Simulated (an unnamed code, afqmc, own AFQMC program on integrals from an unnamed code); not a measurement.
# How long does full CI take for ZrH?

ZrH has 2 atoms, and is taken here with a charge of +1 and with spin multiplicity 3, which need not be its ground state. A run at the full CI/def2-TZVPP level (70 basis functions) took 25 s in the unnamed code, on 1 thread of an AMD EPYC 7R13 (Zen 3).

Neighbour distances: Zr–H 1.86 Å. Single points, run with the unnamed code. Settings: core potential.

| Method | Basis | Energy (hartree) | Correlation energy (hartree) | Wall time | Hardware | Notes |
| --- | --- | --- | --- | --- | --- | --- |
| PBE | def2-TZVPP (70 functions) | −47.25942 | – | 23 s | 1 thread, AMD EPYC 7R13 (Zen 3) | unrestricted |
| r²SCAN | def2-TZVPP (70 functions) | −47.27696 | – | 84 s | 1 thread, AMD EPYC 7R13 (Zen 3) | unrestricted; also forces |
| HF | def2-TZVPP (70 functions) | −46.80674 | – | 2.8 s | 1 thread, AMD EPYC 7R13 (Zen 3) | unrestricted |
| B3LYP | def2-TZVPP (70 functions) | −47.27776 | – | 14 s | 1 thread, AMD EPYC 7R13 (Zen 3) | unrestricted |
| HSE06 | def2-TZVP (46 functions) | −47.24204 | – | 22 s | 1 thread, Arm Neoverse V1 | unrestricted |
| PBE0 | def2-TZVPP (70 functions) | −47.24460 | – | 20 s | 1 thread, AMD EPYC 7R13 (Zen 3) | unrestricted; also forces |
| B2PLYP | def2-TZVPP (70 functions) | −47.10354 | – | 19 s | 1 thread, AMD EPYC 7R13 (Zen 3) | 4 frozen orbitals; unrestricted |
| RPA@PBE | def2-TZVPP (70 functions) | −46.92882 | −0.13627 | 46 s | 1 thread, AMD EPYC 7R13 (Zen 3) | 4 frozen orbitals; unrestricted |
| CCSD(T) | def2-TZVPP (70 functions) | −46.86129 | −0.05455 | 13 s | 1 × NVIDIA H100 + 2 threads, AMD EPYC 7R13 (Zen 3) | 4 frozen orbitals; unrestricted |
| CCSD(T) | def2-QZVPP (111 functions) | −46.86575 | −0.05666 | 60 s | 1 × NVIDIA H100 + 2 threads, AMD EPYC 7R13 (Zen 3) | 4 frozen orbitals; unrestricted |
| CCSDT(Q) | def2-TZVPP (70 functions) | −46.86165 | −0.05491 | 53 s | 1 thread, AMD EPYC 7R13 (Zen 3) | 4 frozen orbitals; unrestricted |
| full CI | def2-TZVPP (70 functions) | −46.85815 | – | 25 s | 1 thread, AMD EPYC 7R13 (Zen 3) | 4 frozen orbitals; restricted open-shell |

No ratio to PBE/def2-TZVPP is drawn for the higher levels, because of different hardware or settings or searches for a lower state. CCSDT(Q)/def2-TZVPP lies 0.36 millihartree below CCSD(T)/def2-TZVPP.

The geometry is the same as above. Single point, computed with afqmc (an in-house AFQMC program). Settings: def2-TZVP (46 functions); unrestricted; 4 correlated electrons; integrals made beforehand. AFQMC/HF (phaseless, with the HF trial state; statistical error 0.39 millihartree) result: energy −46.85239 hartree.

The full CI/def2-TZVPP run was launched with `dft run in.yaml --threads 1 --pin off --events-out ev --progress --plain --max-ram 2560MiB --backend cpu`.

Times are wall-clock times, each measured once on a host shared with other jobs, which makes it rough. Other jobs may have used the GPU too. The unnamed code was a development build of December 2026, and later builds may differ in speed. Unless noted, its times include a search for a lower state from other starts. Results belong to these settings; their convergence is not shown here.
